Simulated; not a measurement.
# The cost of calculations on C6H8F2

C6H8F2 (SMILES FCC1CC12CC2F) has 16 atoms, and is taken here as neutral and with spin multiplicity 1. A run at the r²SCAN-D4/def2-SVP level (152 basis functions) finished in 2.3 s, on 4 threads of an Arm Neoverse V1. Every run below took under ten seconds.

Neighbour distances: C–F 1.37 to 1.38 Å, C–C 1.47 to 1.52 Å, C–H 1.08 to 1.10 Å. Single points, run with an electronic-structure code. Each run used 4 threads of an Arm Neoverse V1.
- r²SCAN-D4 (def2-SVP, 152 functions; no search from other starts): 2.3 s; energy −432.50414 hartree
- HF (STO-3G, 48 functions): 0.27 s; energy −425.08219 hartree

No ratio is drawn from the two times, since the runs differ in settings.

The r²SCAN-D4/def2-SVP run was launched with `dft run input.yaml --threads 4 --pin off --max-ram 7830MiB --events-out events.jsonl --progress --plain --runs-dir runs`.

Each time is the wall time of a single run on a shared host, where other jobs can slow it. The times of the program are those of a development build of December 2026. Unless noted, its times include a search for a lower state from other starts. Results belong to these settings; their convergence is not shown here.
